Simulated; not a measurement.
# The cost of calculations on SnGeSiH5F

SnGeSiH5F has 9 atoms, and is taken here as neutral and with spin multiplicity 1. A run at the r²SCAN-D4/def2-SVP level (115 basis functions) took 1.2 s, on 2 threads of an Intel Xeon 6975P-C (Granite Rapids). Every run below took under ten seconds.

Neighbour distances include: Sn–Ge 2.79 Å, Sn–Si 2.60 Å, Ge–F 1.81 Å, Sn–H 1.80 Å. No bond of normal length joins SnGeSiH4F and H, which come within 1.99 Å. Single points, run with an electronic-structure code. Each run used 2 threads of an Intel Xeon 6975P-C (Granite Rapids).
- r²SCAN-D4 (def2-SVP, 115 functions; no search from other starts; core potential): 1.2 s; energy −2683.19961 hartree, HOMO–LUMO gap 2.47 eV
- HF (STO-3G, 64 functions): 0.88 s; energy −8401.49270 hartree

No cost ratio is given, since the runs differ in settings.

The r²SCAN-D4/def2-SVP run was launched with `dft run input.yaml --threads 2 --pin off --max-ram 4350MiB --events-out events.jsonl --progress --plain --runs-dir runs`.

Each time is the wall time of a single run on a shared host, where other jobs can slow it. The program was a development build of December 2026, and later builds may differ in speed. Unless noted, its times include a search for a lower state from other starts. The results hold for the settings shown, and need not be converged.
